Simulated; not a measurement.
# Timings for ZnAl16N16: PBE, HSE06 and more

The system is a supercell of composition ZnAl16N16 with a charge of +2 per cell. A run at the HSE06 level (33 atoms, 1×1×1 shifted k mesh) took 13 s, on 8 threads of an Arm Neoverse V1, building on an earlier run. Every run below took under a minute.

Cell: 33 atoms, edges of 6.260, 6.260 and 10.035 Å, angles of 90°, 90° and 120°, 10.32 Å³ per atom. Single points with forces, run with an electronic-structure code. Settings: a 1×1×1 shifted k mesh; no spin polarisation. Each one ran with 8 threads of an Arm Neoverse V1.
- PBE (plane waves to 550 eV with PAW (an earlier set)): 2.4 s; gap 4.81 eV, largest force 0.011 eV/Å
- r²SCAN (plane waves to 500 eV with PAW (an earlier set)): 3.4 s; gap 5.37 eV, largest force 0.185 eV/Å
- HSE06 (plane waves to 420 eV with PAW (an earlier set); started from an earlier run; also populations and analysis of states): 13 s; gap 6.32 eV, largest force 0.201 eV/Å

No ratio to PBE is drawn for r²SCAN or HSE06, since the runs differ in settings.

The HSE06 run was launched with `dft run input.yaml --threads 8 --pin off --max-ram 18841MiB --backend cpu --events-out ev --progress --plain --runs-dir out`.

Times are wall-clock times, each measured once on a shared host, where other jobs can slow it. The times of the program are those of a development build of December 2026. Gaps lie between the cell's highest filled and lowest empty level on the k mesh. The 1×1×1 mesh is coarse, and a denser one would cost more. The results hold for the settings shown, and need not be converged.
